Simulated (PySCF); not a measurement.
# What RPA@PBE and G₀W₀@PBE0 cost for AlH3SeO2

The system is AlH3SeO2 in a periodic box. A run at the G₀W₀@PBE0 level (7 atoms, 1×1×1 k mesh) finished in 43 s in PySCF, on 2 threads of an Intel Xeon at 2.7 GHz, building on an earlier run. Every run below took under a minute.

Cell: 7 atoms, edges of 13.000, 12.000 and 13.000 Å, angles of 90°. Single points, run with PySCF 2.14.0. Settings: Gaussian basis 6-31g* (all-electron); a 1×1×1 k mesh; no spin polarisation; integrals read from an earlier run. Hardware for each run: 2 threads of an Intel Xeon at 2.7 GHz.

| Method | Gap (eV) | Correlation energy (eV/atom) | Wall time | Notes |
| --- | --- | --- | --- | --- |
| RPA@PBE | – | −3.771 | 56 s | 16 frozen bands; time includes a second solve with a finite-size correction |
| G₀W₀@PBE0 | 10.40 | – | 43 s | 16 frozen bands |

No cost ratio is given, because of a start from an earlier run. The 10.40 eV of G₀W₀@PBE0 is a quasiparticle gap; its starting point has 6.81 eV.

The G₀W₀@PBE0 run was launched with `OMP_NUM_THREADS=2 python -u run.py > log`.

Times are wall-clock times, each measured once on a shared host, where other jobs can slow it. Gaps lie between the cell's highest filled and lowest empty level on the k mesh. Results belong to these settings; their convergence is not shown here.
